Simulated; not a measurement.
# The cost of calculations on Al2NH4O

Al2NH4O has 8 atoms, and is taken here with a charge of −1 and with spin multiplicity 3, which need not be its ground state. A run at the PBE0/def2-TZVPD level (199 basis functions) finished in 30 s, on 2 threads of an Intel Xeon 6975P-C (Granite Rapids). Every run below took under a minute.

Neighbour distances include: Al–Al 2.55 Å, Al–O 1.73 to 1.85 Å, Al–N 1.78 to 1.93 Å, Al–H 1.60 to 1.63 Å. Single point, computed with an electronic-structure code. Settings: def2-TZVPD (199 functions); unrestricted. PBE0 took 30 s on 2 threads of an Intel Xeon 6975P-C (Granite Rapids). Result: energy −616.97058 hartree.

Another geometry was used too. Neighbour distances include: Al–Al 2.52 Å, Al–O 1.68 to 1.81 Å, Al–N 1.80 to 1.96 Å, Al–H 1.54 to 1.58 Å. Single point, run with an electronic-structure code. Settings: def2-SVPD (123 functions); unrestricted; no search from other starts. r²SCAN-D4 took 2.3 s on 2 threads of an Intel Xeon 6975P-C (Granite Rapids). Result: energy −616.91072 hartree.

The highest filled level lies above zero in at least one run, where the extra charge is then held only by the finite basis.

The PBE0/def2-TZVPD run was launched with `dft run input.yaml --threads 2 --pin off --max-ram 4350MiB --events-out events.jsonl --progress --plain --runs-dir runs`.

Times are wall-clock times, each measured once on a shared host, where other jobs can slow it. The times of the program are those of a development build of December 2026. Unless noted, its times include a search for a lower state from other starts. Results belong to these settings; their convergence is not shown here.
